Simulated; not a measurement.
# What LDA and CCSD(T) cost for CH3AlO2

CH3AlO2 has 7 atoms, and is taken here as neutral and with spin multiplicity 1. A run at the CCSD(T)/def2-TZVPP level (177 basis functions) finished in 22 s, on 2 threads of an Intel Xeon Platinum 8581C (Emerald Rapids).

Neighbour distances include: Al–O 1.92 Å, Al–C 2.24 Å, C–O 1.26 Å, Al–H 1.58 Å. Single points, run with an electronic-structure code. Each run used 2 threads of an Intel Xeon Platinum 8581C (Emerald Rapids).

| Method | Basis | Energy (hartree) | Correlation energy (hartree) | HOMO–LUMO gap (eV) | Dipole (D) | Wall time | Notes |
| --- | --- | --- | --- | --- | --- | --- | --- |
| LDA | def2-TZVPP (177 functions) | −430.45498 | – | 4.75 | – | 0.80 s |  |
| BLYP-D4 | def2-TZVPP (177 functions) | −432.92196 | – | 5.00 | – | 1.4 s |  |
| B97M-V | def2-TZVPP (177 functions) | −432.84688 | – | 5.65 | – | 4.4 s |  |
| r²SCAN-D4 | def2-TZVPP (177 functions) | −432.82386 | – | 5.53 | 1.77 | 2.5 s | also forces |
| HSE06-D4 | def2-TZVPP (177 functions) | −432.60857 | – | 6.57 | – | 2.0 s |  |
| PBE0-D4 | def2-TZVPP (177 functions) | −432.62370 | – | 7.37 | – | 1.7 s |  |
| ωB97X-V | def2-TZVPP (177 functions) | −432.84246 | – | 12.25 | – | 4.3 s |  |
| B2PLYP | def2-TZVPP (177 functions) | −432.70044 | – | – | – | 3.0 s | 8 frozen orbitals |
| MP2 | def2-QZVPP (331 functions) | −432.19331 | −0.75296 | – | – | 10 s | 8 frozen orbitals |
| RPA@PBE | def2-TZVPP (177 functions) | −432.48396 | −1.11536 | – | – | 2.8 s | 8 frozen orbitals |
| CCSD(T) | def2-TZVPP (177 functions) | −432.16857 | −0.74457 | – | – | 22 s | 8 frozen orbitals |

With matching settings and hardware, B2PLYP/def2-TZVPP took about 2.2 times as long as BLYP-D4/def2-TZVPP, RPA@PBE/def2-TZVPP about 2.0 times and CCSD(T)/def2-TZVPP about 16 times. No ratio to BLYP-D4/def2-TZVPP is drawn for r²SCAN-D4/def2-TZVPP or MP2/def2-QZVPP, since the runs differ in settings.

The CCSD(T)/def2-TZVPP run was launched with `dft run in.yaml --threads 2 --pin off --events-out ev --progress --plain --max-ram 4352MiB`.

Times are wall-clock times, each measured once on a shared host, where other jobs can slow it. The times of the program are those of a development build of December 2026. Unless noted, its times include a search for a lower state from other starts. Results belong to these settings; their convergence is not shown here.
